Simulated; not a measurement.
# CH4BrNSi at 11 levels of theory: results, times and hardware

CH4BrNSi (SMILES C=N[SiH2]Br) has 8 atoms, and is taken here as neutral and with spin multiplicity 1. A run at the CCSD(T)/def2-TZVPP level (208 basis functions) needed 58 s, on 4 threads of an Arm Neoverse V2. Every run below took under a minute.

Neighbour distances include: Si–Br 2.21 Å, Si–N 1.73 Å, C–N 1.26 Å, Si–H 1.48 to 1.49 Å. Single points, computed with an electronic-structure code. Hardware for each run: 4 threads of an Arm Neoverse V2.

| Method | Basis | Energy (hartree) | Correlation energy (hartree) | HOMO–LUMO gap (eV) | Dipole (D) | Wall time | Notes |
| --- | --- | --- | --- | --- | --- | --- | --- |
| LDA | def2-TZVPP (208 functions) | −2953.44524 | – | 3.47 | – | 0.80 s |  |
| revPBE-D4 | def2-TZVPP (208 functions) | −2958.70200 | – | 3.68 | – | 1.3 s |  |
| B97M-V | def2-TZVPP (208 functions) | −2958.44949 | – | 4.40 | – | 7.0 s |  |
| r²SCAN-D4 | def2-TZVPP (208 functions) | −2958.89891 | – | 4.13 | 2.38 | 3.2 s | also forces |
| BHLYP-D4 | def2-TZVPP (208 functions) | −2958.94046 | – | 8.71 | – | 1.9 s |  |
| HSE06-D4 | def2-TZVPP (208 functions) | −2958.45802 | – | 5.36 | – | 2.0 s |  |
| PBE0-D4 | def2-TZVPP (208 functions) | −2958.46557 | – | 6.15 | – | 1.9 s |  |
| B2PLYP | def2-TZVPP (208 functions) | −2958.41398 | – | – | – | 3.3 s | 16 frozen orbitals |
| MP2 | def2-QZVPP (393 functions) | −2957.25766 | −1.10484 | – | – | 11 s | 16 frozen orbitals |
| RPA@PBE | def2-TZVPP (208 functions) | −2957.24994 | −1.21358 | – | – | 2.7 s | 16 frozen orbitals |
| CCSD(T) | def2-TZVPP (208 functions) | −2956.90557 | −0.81578 | – | – | 58 s | 16 frozen orbitals |

At the same numerical settings on the same kind of machine, B2PLYP/def2-TZVPP took about 2.5 times as long as revPBE-D4/def2-TZVPP, RPA@PBE/def2-TZVPP about 2.1 times and CCSD(T)/def2-TZVPP about 45 times. No ratio to revPBE-D4/def2-TZVPP is drawn for r²SCAN-D4/def2-TZVPP or MP2/def2-QZVPP, since the runs differ in settings.

The CCSD(T)/def2-TZVPP run was launched with `dft run in.yaml --threads 4 --pin off --events-out ev --progress --plain --max-ram 10444MiB`.

Each time is the wall time of a single run on a shared host, where other jobs can slow it. The times of the program are those of a development build of December 2026. Unless noted, its times include a search for a lower state from other starts. Results belong to these settings; their convergence is not shown here.
